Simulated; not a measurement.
The cost of calculations on Ba3Sr2Ir3

The system is a crystal of composition Ba3Sr2Ir3. A run at the r²SCAN level (8 atoms, 6×6×4 k mesh) needed 1.8 min, on 1 thread of an Arm Neoverse V2. Every run below took under five minutes.

Cell: 8 atoms, space group P6mm, edges of 6.465, 6.465 and 8.941 Å, angles of 90°, 90° and 120°, 40.45 Å³ per atom. Single points with forces and stress, run with an electronic-structure code. Settings: a 6×6×4 k mesh; no spin polarisation. Each one ran with 1 thread of an Arm Neoverse V2.

Method  Basis        Gap (eV)  Pressure (GPa)  Largest force (eV/Å)  Wall time  Notes
PBE     PAW, 420 eV  none      0.0             0.009                 2.6 min    also DOS, populations and fields on a grid
r²SCAN  PAW, 500 eV  none      −0.6            0.133                 1.8 min

No cost ratio is given, since the runs differ in settings.

The r²SCAN run was launched with:
    dft run input.yaml --threads 1 --pin off --max-ram 2560MiB --backend cpu --events-out ev --progress --plain --runs-dir out

Times are wall-clock times, each measured once on a shared host, where other jobs can slow it. The times of the program are those of a development build of December 2026. Results belong to these settings; their convergence is not shown here.
